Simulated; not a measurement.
# BeCu2GeS4: results and run times by method

The system is a crystal of composition BeCu2GeS4. A run at the r²SCAN level (8 atoms, 8×8×8 k mesh) needed 57 s, on 2 threads of an Arm Neoverse V2.

Cell: 8 atoms, space group I-4, edges of 6.250 Å, angles of 130.7°, 130.7° and 72.2°, 17.13 Å³ per atom. Single points with forces, stress and bands on a path, run with an electronic-structure code. Settings: an 8×8×8 k mesh; no spin polarisation. Each run used 2 threads of an Arm Neoverse V2.

| Method | Basis | Gap (eV) | Pressure (GPa) | Largest force (eV/Å) | Wall time |
| --- | --- | --- | --- | --- | --- |
| PBE | PAW, 420 eV | 1.03 | 2.2 | 0.258 | 27 s |
| r²SCAN | PAW, 500 eV | 1.28 | 0.0 | 0.003 | 57 s |

No ratio is drawn from the two times, since the runs differ in settings.

Starting cell: 8 atoms, space group I-4, edges of 6.220 Å, angles of 130.9°, 130.9° and 71.9°, 16.80 Å³ per atom. Relaxation of cell and atoms, run with an electronic-structure code. Settings: plane waves to 500 eV with PAW; a 6×6×6 k mesh; no spin polarisation. r²SCAN+rVV10 took 76 s on 4 threads of an Arm Neoverse V1. Result: relaxed volume 16.95 Å³/atom, gap 1.30 eV.

The r²SCAN run was launched with `dft run input.yaml --threads 2 --pin off --max-ram 3686MiB --backend cpu --events-out ev --progress --plain --runs-dir out`.

Each time is the wall time of a single run on a host shared with other jobs, which makes it rough. The times of the program are those of a development build of December 2026. Gaps are read on the k mesh, which can miss the band edges. The results hold for the settings shown, and need not be converged.
